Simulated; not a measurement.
# What PBE and CCSD(T) cost for BH3SeSF2

BH3SeSF2 has 8 atoms, and is taken here as neutral and with spin multiplicity 1. A run at the CCSD(T)/def2-TZVPP level (225 basis functions) needed 66 s, on 8 threads of an Intel Xeon Platinum 8259CL (Cascade Lake). Every run below took under five minutes.

Neighbour distances: B–Se 1.95 Å, B–F 1.32 Å, Se–H 1.47 Å, S–H 1.34 Å. No bond of normal length joins BHSeF2 and H2S, which come within 3.22 Å. The geometry need not be a minimum. Single points, run with an electronic-structure code. Each one ran with 8 threads of an Intel Xeon Platinum 8259CL (Cascade Lake).

| Method | Basis | Energy (hartree) | Correlation energy (hartree) | HOMO–LUMO gap (eV) | Wall time | Notes |
| --- | --- | --- | --- | --- | --- | --- |
| LDA | def2-TZVPP (225 functions) | −3019.98461 | – | – | 0.90 s |  |
| PBE-D4 | def2-TZVPP (225 functions) | −3025.58207 | – | – | 1.1 s |  |
| B97M-V | def2-TZVPP (225 functions) | −3025.74376 | – | – | 4.0 s |  |
| r²SCAN-D4 | def2-TZVPP (225 functions) | −3026.20799 | – | – | 2.2 s |  |
| HF | STO-3G (45 functions) | −2989.04211 | – | – | 0.20 s |  |
| B3LYP-D4 | def2-TZVPP (225 functions) | −3026.41345 | – | – | 1.9 s |  |
| PBE0-D4 | def2-TZVPP (225 functions) | −3025.69706 | – | 7.44 | 2.4 s |  |
| ωB97M-V | def2-TZVPP (225 functions) | −3026.12317 | – | – | 4.6 s |  |
| B2PLYP | def2-TZVPP (225 functions) | −3025.70775 | – | – | 3.7 s | 17 frozen orbitals |
| MP2 | def2-QZVPP (420 functions) | −3024.44769 | −1.43282 | – | 12 s | 17 frozen orbitals |
| RPA@PBE | def2-TZVPP (225 functions) | −3024.52703 | −1.64930 | – | 3.1 s | 17 frozen orbitals |
| CCSD(T) | def2-TZVPP (225 functions) | −3024.07437 | −1.12805 | – | 66 s | 17 frozen orbitals |

At the same numerical settings on the same kind of machine, B2PLYP/def2-TZVPP took about 3.2 times as long as PBE-D4/def2-TZVPP, RPA@PBE/def2-TZVPP about 2.7 times and CCSD(T)/def2-TZVPP about 57 times. No ratio to PBE-D4/def2-TZVPP is drawn for MP2/def2-QZVPP, since the runs differ in settings.

The CCSD(T)/def2-TZVPP run was launched with `dft run in.yaml --threads 8 --pin off --events-out ev --progress --plain --max-ram 19148MiB`.

Times are wall-clock times, each measured once on a host shared with other jobs, which makes it rough. The program was a development build of December 2026, and later builds may differ in speed. Unless noted, its times include a search for a lower state from other starts. Results belong to these settings; their convergence is not shown here.
